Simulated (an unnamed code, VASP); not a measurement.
# What PBE and HSE06 cost for ScSi

The system is a crystal of composition ScSi. A run at the HSE06 level (4 atoms, 6×6×6 k mesh) finished in 85 s in the unnamed code, on 2 threads of an Arm Neoverse V2.

Cell: 4 atoms, space group Cmcm, edges of 5.344, 5.344 and 3.664 Å, angles of 90°, 90° and 136.1°, 18.15 Å³ per atom. Single points with forces, stress, populations and fields on a grid, computed with the unnamed code. Settings: no spin polarisation. Each run used 2 threads of an Arm Neoverse V2.

| Method | Basis | k mesh | Gap (eV) | Pressure (GPa) | Largest force (eV/Å) | Wall time | Notes |
| --- | --- | --- | --- | --- | --- | --- | --- |
| PBE | PAW, 420 eV | 10×10×10 | none | 0.0 | 0.004 | 46 s | also bands on a path, DOS and Bader charges |
| r²SCAN | PAW, 500 eV | 10×10×10 | none | −0.4 | 0.096 | 22 s |  |
| HSE06 | PAW, 420 eV | 6×6×6 | none | −0.9 | 0.064 | 85 s |  |

No ratio to PBE is drawn for r²SCAN or HSE06, since the runs differ in settings.

Starting cell: 4 atoms, space group Cmcm, edges of 5.341, 5.341 and 3.667 Å, angles of 90°, 90° and 136.1°, 18.14 Å³ per atom. Relaxations of cell and atoms, computed with VASP 6.6.1. Settings: plane waves to 600 eV with PAW (Sc_sv, Si); a 10×10×10 k mesh; no spin polarisation. Hardware for each run: 2 MPI ranks on an Intel Xeon Platinum 8259CL (Cascade Lake).

| Method | Relaxed volume (Å³/atom) | Gap (eV) |
| --- | --- | --- |
| PBEsol | 17.67 | none |
| r²SCAN | 18.14 | none |

The cell relaxes to 18.14 Å³ per atom with r²SCAN, against 17.67 with PBEsol.

The HSE06 run was launched with `dft run input.yaml --threads 2 --pin off --max-ram 2662MiB --backend cpu --events-out ev --progress --plain --runs-dir out`.

Times are wall-clock times, each measured once on a host shared with other jobs, which makes it rough. The times of the unnamed code are those of a development build of December 2026. Results belong to these settings; their convergence is not shown here.
